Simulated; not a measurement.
The cost of calculations on BSiNH

BSiNH has 4 atoms, and is taken here as neutral and with spin multiplicity 2. A run at the CCSDT(Q)/cc-pVTZ level (108 basis functions) took 81 s, on one NVIDIA H100 GPU and 2 threads of an AMD EPYC 7R13 (Zen 3). Every run below took under five minutes.

Neighbour distances: Si–N 1.77 Å, B–Si 2.00 Å, B–N 1.37 Å, N–H 1.01 Å. Single points, computed with an electronic-structure code.

Method         Basis                       Energy (hartree)  Correlation energy (hartree)  Wall time  Hardware                                            Notes
PBE            cc-pVTZ (108 functions)     −369.39143        –                             10 s       1 × NVIDIA H100 + 2 threads, AMD EPYC 7R13 (Zen 3)  unrestricted
revPBE         cc-pVTZ (108 functions)     −369.56237        –                             14 s       1 × NVIDIA H100 + 2 threads, AMD EPYC 7R13 (Zen 3)  unrestricted
r²SCAN         cc-pVTZ (108 functions)     −369.56822        –                             5.5 s      1 × NVIDIA H100 + 2 threads, AMD EPYC 7R13 (Zen 3)  unrestricted
HF             cc-pVTZ (108 functions)     −368.60667        –                             2.7 s      1 thread, AMD EPYC 7R13 (Zen 3)                     unrestricted
B3LYP          cc-pVTZ (108 functions)     −369.66369        –                             6.0 s      1 × NVIDIA H100 + 2 threads, AMD EPYC 7R13 (Zen 3)  unrestricted
PBE0           cc-pVTZ (108 functions)     −369.42035        –                             6.5 s      1 × NVIDIA H100 + 2 threads, AMD EPYC 7R13 (Zen 3)  unrestricted
ωB97M-V        cc-pVTZ (108 functions)     −369.59748        –                             11 s       1 × NVIDIA H100 + 2 threads, AMD EPYC 7R13 (Zen 3)  unrestricted
B2PLYP         cc-pVTZ (108 functions)     −369.45510        –                             7.5 s      1 × NVIDIA H100 + 2 threads, AMD EPYC 7R13 (Zen 3)  7 frozen orbitals; unrestricted
RPA@PBE        cc-pVTZ (108 functions)     −369.20701        −0.62944                      4.9 s      1 × NVIDIA H100 + 2 threads, AMD EPYC 7R13 (Zen 3)  7 frozen orbitals; unrestricted
MRCISD+Q(9,9)  cc-pVDZ (51 functions)      −368.90910        –                             55 s       1 thread, AMD EPYC                                  frozen core; restricted open-shell
CCSD(T)        cc-pVTZ (108 functions)     −369.01882        −0.41214                      11 s       1 × NVIDIA H100 + 2 threads, AMD EPYC 7R13 (Zen 3)  7 frozen orbitals; unrestricted
CCSD(T)        def2-QZVPP (214 functions)  −369.05225        −0.43459                      54 s       4 threads, Arm Neoverse V1                          7 frozen orbitals; unrestricted
CCSDT(Q)       cc-pVTZ (108 functions)     −369.02125        −0.41457                      81 s       1 × NVIDIA H100 + 2 threads, AMD EPYC 7R13 (Zen 3)  7 frozen orbitals; unrestricted

No ratio to PBE/cc-pVTZ is drawn for the higher levels, because of different hardware or settings or searches for a lower state. CCSDT(Q)/cc-pVTZ lies 2.43 millihartree below CCSD(T)/cc-pVTZ.

Another geometry was used too. Neighbour distances: Si–N 1.78 Å, B–Si 1.98 Å, B–N 1.39 Å, N–H 0.96 Å. The geometry need not be a minimum. Single points, run with an electronic-structure code. Settings: cc-pVDZ (51 functions). Hardware for each run: 1 thread of an AMD EPYC.

Method  Energy (hartree)  Correlation energy (hartree)  Wall time  Notes
PBE     −369.34907        –                             3.4 s      unrestricted
MP2     −368.86597        −0.30305                      1.2 s      7 frozen orbitals; restricted open-shell; no search from other starts

No cost ratio is given, since the runs differ in settings.

The CCSDT(Q)/cc-pVTZ run was launched with:
    dft run in.yaml --threads 2 --pin off --events-out ev --progress --plain --max-ram 24576MiB --backend cuda --devices 0, --max-vram 18GiB

Each time is the wall time of a single run on a host shared with other jobs, which makes it rough. Other jobs may have used the GPU too. The program was a development build of December 2026, and later builds may differ in speed. Unless noted, its times include a search for a lower state from other starts. The results hold for the settings shown, and need not be converged.
